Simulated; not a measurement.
The cost of calculations on CH4AlClGaN

CH4AlClGaN (SMILES [CH3][Ga]1[NH][Al]1[Cl]) has 9 atoms, and is taken here as neutral and with spin multiplicity 1. A run at the CCSD(T)/def2-TZVPP level (250 basis functions) finished in 2.7 s, on one NVIDIA H100 GPU and 2 threads of an AMD EPYC 7R13 (Zen 3). Every run below took under a minute.

Neighbour distances include: Ga–Al 2.35 Å, Ga–N 1.91 Å, Ga–C 1.96 Å, Al–Cl 2.10 Å. Single points, computed with an electronic-structure code.

Method     Basis                       Energy (hartree)  Correlation energy (hartree)  HOMO–LUMO gap (eV)  Dipole (D)  Wall time  Hardware                                            Notes
LDA        def2-TZVPP (250 functions)  −2716.52785       –                             3.38                –           2.1 s      2 threads, AMD EPYC 7R13 (Zen 3)
revPBE-D4  def2-TZVPP (250 functions)  −2722.62209       –                             3.49                –           3.0 s      2 threads, AMD EPYC 7R13 (Zen 3)
B97M-V     def2-TZVPP (250 functions)  −2722.35471       –                             3.76                –           14 s       2 threads, AMD EPYC 7R13 (Zen 3)
r²SCAN-D4  def2-TZVPP (250 functions)  −2722.79250       –                             3.79                2.56        7.5 s      2 threads, AMD EPYC 7R13 (Zen 3)                    also forces
HSE06-D4   def2-TZVPP (250 functions)  −2722.26522       –                             4.37                –           6.5 s      2 threads, AMD EPYC 7R13 (Zen 3)
PBE0-D4    def2-TZVPP (250 functions)  −2722.28471       –                             5.13                –           6.0 s      2 threads, AMD EPYC 7R13 (Zen 3)
ωB97X-V    def2-TZVPP (250 functions)  −2722.58937       –                             9.12                –           13 s       2 threads, AMD EPYC 7R13 (Zen 3)
B2PLYP     def2-TZVPP (250 functions)  −2722.22092       –                             –                   –           9.6 s      2 threads, AMD EPYC 7R13 (Zen 3)                    21 frozen orbitals
MP2        def2-QZVPP (463 functions)  −2720.69669       −1.17050                      –                   –           3.7 s      1 × NVIDIA H100 + 2 threads, AMD EPYC 7R13 (Zen 3)  21 frozen orbitals
RPA@PBE    def2-TZVPP (250 functions)  −2720.78482       −1.39730                      –                   –           7.5 s      2 threads, AMD EPYC 7R13 (Zen 3)                    21 frozen orbitals
CCSD(T)    def2-TZVPP (250 functions)  −2720.40425       −0.94175                      –                   –           2.7 s      1 × NVIDIA H100 + 2 threads, AMD EPYC 7R13 (Zen 3)  21 frozen orbitals

With matching settings and hardware, PBE0-D4/def2-TZVPP took about 2.9 times as long as LDA/def2-TZVPP, B2PLYP/def2-TZVPP about 4.6 times and RPA@PBE/def2-TZVPP about 3.6 times. No ratio to LDA/def2-TZVPP is drawn for r²SCAN-D4/def2-TZVPP, MP2/def2-QZVPP or CCSD(T)/def2-TZVPP, since the runs differ in hardware or settings.

The CCSD(T)/def2-TZVPP run was launched with:
    dft run in.yaml --threads 2 --pin off --events-out ev --progress --plain --max-ram 22528MiB --backend cuda --devices 0, --max-vram 18GiB

Each time is the wall time of a single run on a host shared with other jobs, which makes it rough. Other jobs may have used the GPU too. The times of the program are those of a development build of December 2026. Unless noted, its times include a search for a lower state from other starts. Results belong to these settings; their convergence is not shown here.
